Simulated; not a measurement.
# What HF and r²SCAN cost for CFOS

CFOS has 4 atoms, and is taken here with a charge of +1 and with spin multiplicity 1. A run at the r²SCAN-D4/def2-SVP level (60 basis functions) took 3.6 s, on 1 thread of an AMD EPYC (Zen 3).

Neighbour distances: S–O 1.52 Å, C–F 1.27 Å, C–O 1.21 Å. Single points, run with an electronic-structure code. Each run used 1 thread of an AMD EPYC (Zen 3).
- r²SCAN-D4 (def2-SVP, 60 functions; no search from other starts): 3.6 s; energy −610.42027 hartree
- HF (STO-3G, 24 functions): 0.71 s; energy −602.01140 hartree

No ratio is drawn from the two times, since the runs differ in settings. A busy host probably lengthened the run of r²SCAN-D4/def2-SVP.

The r²SCAN-D4/def2-SVP run was launched with `dft run input.yaml --threads 1 --pin off --max-ram 2610MiB --events-out events.jsonl --progress --plain --runs-dir runs`.

Each time is the wall time of a single run on a shared host, where other jobs can slow it. The times of the program are those of a development build of December 2026. Unless noted, its times include a search for a lower state from other starts. The results hold for the settings shown, and need not be converged.
